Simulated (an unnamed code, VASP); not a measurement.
# NbMnP: results and run times by method

The system is a crystal of composition NbMnP. A run at the r²SCAN level (12 atoms, 5×10×4 k mesh) finished in 54 min in VASP, with 1 MPI rank on an AMD EPYC (Zen 5).

Starting cell: 12 atoms, space group Pnma, edges of 6.220, 3.508 and 7.290 Å, angles of 90°, 13.26 Å³ per atom. Relaxation of cell and atoms, run with the unnamed code. Further output: populations. Settings: plane waves to 420 eV with PAW; a 6×10×6 k mesh; spin-polarised PBE. Result: relaxed volume 13.25 Å³/atom, no gap.

Another cell: 12 atoms, space group Pnma, edges of 6.707, 3.477 and 8.120 Å, angles of 90°, 15.78 Å³ per atom. Single point with forces and stress, run with VASP 6.6.1. Settings: plane waves to 520 eV with PAW (Mn_pv, Nb_sv, P); a 5×10×4 k mesh; no spin polarisation. r²SCAN took 54 min with 1 MPI rank on an AMD EPYC (Zen 5). Result: no gap, pressure −16.2 GPa, largest force 1.627 eV/Å.

The forces show that the atoms are well away from equilibrium. The time of r²SCAN includes a first step with PBE, which took 14 min.

Each step of the r²SCAN run was launched with `mpirun -np 1 vasp_std > vasp.out`.

Each time is the wall time of a single run on a host shared with other jobs, which makes it rough. The unnamed code was a development build of December 2026. Results belong to these settings; their convergence is not shown here.
